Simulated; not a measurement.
# The cost of calculations on C22H26O4

C22H26O4 (SMILES CCC(CC(C)c1ccc(OC(C)=O)cc1)c1ccc(OC(C)=O)cc1) has 52 atoms, and is taken here as neutral and with spin multiplicity 1. A run at the RPA@PBE/def2-SVP level (494 basis functions) needed 10 s, on one NVIDIA H100 GPU and 2 threads of an AMD EPYC 7R13 (Zen 3), building on an earlier run. Every run below took under a minute.

Neighbour distances: C–O 1.20 to 1.39 Å, C–C 1.39 to 1.54 Å, C–H 1.09 to 1.11 Å. Single points, computed with an electronic-structure code. Settings: no search from other starts. Each one ran with one NVIDIA H100 GPU and 2 threads of an AMD EPYC 7R13 (Zen 3).

| Method | Basis | Energy (hartree) | Correlation energy (hartree) | HOMO–LUMO gap (eV) | Dipole (D) | Wall time | Notes |
| --- | --- | --- | --- | --- | --- | --- | --- |
| LDA | def2-TZVP (962 functions) | −1145.35459 | – | 4.16 | – | 9.0 s | density fitting; started from an earlier run |
| BLYP-D4 | def2-TZVP (962 functions) | −1155.03927 | – | 4.18 | – | 14 s | density fitting; started from an earlier run |
| r²SCAN-D4 | def2-TZVP (962 functions) | −1154.73912 | – | 4.57 | 1.56 | 16 s | density fitting; started from an earlier run; also forces |
| HF | 6-31G (286 functions) | −1147.24106 | – | 12.14 | – | 7.5 s |  |
| B3LYP-D4 | 6-31G (286 functions) | −1154.70568 | – | 5.84 | – | 8.5 s |  |
| PBE0-D4 | def2-TZVP (962 functions) | −1154.06801 | – | 6.16 | – | 16 s | density fitting; started from an earlier run |
| PBE-QIDH | def2-TZVP (962 functions) | −1153.81515 | – | – | – | 17 s | 26 frozen orbitals; density fitting; started from an earlier run |
| MP2 | def2-SVP (494 functions) | −1150.55444 | −3.68161 | – | – | 11 s | 26 frozen orbitals; started from an earlier run |
| RPA@PBE | def2-SVP (494 functions) | −1152.42846 | −5.75970 | – | – | 10 s | 26 frozen orbitals; started from an earlier run |

No ratio to LDA/def2-TZVP is drawn for the higher levels, because of different settings or a start from an earlier run.

The RPA@PBE/def2-SVP run was launched with `dft run in.yaml --threads 2 --pin off --events-out ev --progress --plain --max-ram 32768MiB --backend cuda --devices 0, --max-vram 18GiB`.

Each time is the wall time of a single run on a host shared with other jobs, which makes it rough. Other jobs may have used the GPU too. The times of the program are those of a development build of December 2026. Results belong to these settings; their convergence is not shown here.
